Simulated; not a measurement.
# Si10H2O2: results and run times by method

The system is a slab of composition Si10H2O2. A run at the HSE06 level (14 atoms, 6×6×1 k mesh) finished in 17 min, on 2 threads of an AMD EPYC 7R43 (Zen 3).

Cell: 14 atoms, edges of 3.868, 3.868 and 31.501 Å, angles of 90°, 90° and 120°. Single points with fields on a grid, run with an electronic-structure code. Settings: plane waves to 420 eV with PAW (an earlier set); no spin polarisation. Hardware for each run: 2 threads of an AMD EPYC 7R43 (Zen 3).
- PBE (12×12×1 mesh; also forces): 83 s; gap 0.75 eV
- HSE06 (6×6×1 mesh): 17 min; gap 1.35 eV

No ratio is drawn from the two times, since the runs differ in settings.

Another structure of this composition, at the start: 14 atoms, edges of 3.843, 3.843 and 31.417 Å, angles of 90°, 90° and 120°. Relaxation of the atoms, computed with an electronic-structure code. Further output: fields on a grid. Settings: plane waves to 500 eV with PAW (an earlier set); a 12×12×1 k mesh; no spin polarisation. r²SCAN+rVV10 took 34 min on 2 threads of an Intel Xeon Platinum 8124M (Skylake/Cascade Lake). Result: gap 0.88 eV.

The HSE06 run was launched with `dft run input.yaml --threads 2 --pin off --max-ram 5120MiB --backend cpu --events-out ev --progress --plain --runs-dir out`.

Each time is the wall time of a single run on a host shared with other jobs, which makes it rough. The program was a development build of December 2026, and later builds may differ in speed. Gaps lie between the cell's highest filled and lowest empty level on the k mesh. Results belong to these settings; their convergence is not shown here.
